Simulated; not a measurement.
# C2H12N4Ti at 11 levels of theory: results, times and hardware

C2H12N4Ti has 19 atoms, and is taken here as neutral and with spin multiplicity 1. A run at the CCSD(T)/def2-TZVPP level (418 basis functions) needed 27 s, on one NVIDIA H100 GPU and 4 threads of an AMD EPYC 7R13 (Zen 3). Every run below took under a minute.

Neighbour distances include: Ti–N 1.88 to 1.91 Å, Ti–C 2.79 Å, C–N 1.44 Å, N–H 1.01 Å. Single points, run with an electronic-structure code. Hardware for each run: one NVIDIA H100 GPU and 4 threads of an AMD EPYC 7R13 (Zen 3).

| Method | Basis | Energy (hartree) | Correlation energy (hartree) | HOMO–LUMO gap (eV) | Dipole (D) | Wall time | Notes |
| --- | --- | --- | --- | --- | --- | --- | --- |
| BLYP-D4 | def2-TZVPP (418 functions) | −1152.11710 | – | 3.53 | – | 11 s |  |
| revPBE-D4 | def2-TZVPP (418 functions) | −1152.02602 | – | 3.57 | – | 12 s |  |
| B97M-V | def2-TZVPP (418 functions) | −1151.91513 | – | 3.95 | – | 8.5 s |  |
| r²SCAN-D4 | def2-TZVPP (418 functions) | −1151.97277 | – | 3.88 | 0.39 | 10 s | also forces |
| HSE06-D4 | def2-TZVPP (418 functions) | −1151.58535 | – | 5.03 | – | 4.1 s |  |
| PBE0-D4 | def2-TZVPP (418 functions) | −1151.61116 | – | 5.81 | – | 4.6 s |  |
| r²SCAN0-D4 | def2-TZVPP (418 functions) | −1151.89083 | – | 6.06 | – | 5.0 s |  |
| B2PLYP | def2-TZVPP (418 functions) | −1151.74669 | – | – | – | 6.0 s | 11 frozen orbitals |
| MP2 | def2-QZVPP (795 functions) | −1150.95971 | −1.78751 | – | – | 11 s | 11 frozen orbitals |
| RPA@PBE | def2-TZVPP (418 functions) | −1151.68007 | −2.66684 | – | – | 6.5 s | 11 frozen orbitals |
| CCSD(T) | def2-TZVPP (418 functions) | −1150.93550 | −1.79323 | – | – | 27 s | 11 frozen orbitals |

No ratio to BLYP-D4/def2-TZVPP is drawn for the higher levels, because of different settings or a GPU on a shared host.

The CCSD(T)/def2-TZVPP run was launched with `dft run in.yaml --threads 4 --pin off --events-out ev --progress --plain --max-ram 66560MiB --backend cuda --devices 0, --max-vram 37GiB`.

Each time is the wall time of a single run on a host shared with other jobs, which makes it rough. Other jobs may have used the GPU too. The program was a development build of December 2026, and later builds may differ in speed. Unless noted, its times include a search for a lower state from other starts. Results belong to these settings; their convergence is not shown here.
